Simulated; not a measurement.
# GeSiHSF at 2 levels of theory: results, times and hardware

GeSiHSF (SMILES [F][Ge]#[S]#[SiH]) has 5 atoms, and is taken here as neutral and with spin multiplicity 1. A run at the r²SCAN-D4/def2-SVP level (87 basis functions) finished in 1.3 s, on 2 threads of an Arm Neoverse V2. Every run below took under ten seconds.

Neighbour distances: Ge–S 2.30 Å, Ge–F 1.86 Å, Si–S 2.14 Å, Si–H 1.57 Å. Single points, run with an electronic-structure code. Hardware for each run: 2 threads of an Arm Neoverse V2.
- r²SCAN-D4 (def2-SVP, 87 functions; no search from other starts): 1.3 s; energy −2864.51996 hartree
- HF (STO-3G, 42 functions): 0.18 s; energy −2829.09610 hartree

No ratio is drawn from the two times, since the runs differ in settings.

The r²SCAN-D4/def2-SVP run was launched with `dft run input.yaml --threads 2 --pin off --max-ram 4350MiB --events-out events.jsonl --progress --plain --runs-dir runs`.

Times are wall-clock times, each measured once on a host shared with other jobs, which makes it rough. The times of the program are those of a development build of December 2026. Unless noted, its times include a search for a lower state from other starts. The results hold for the settings shown, and need not be converged.
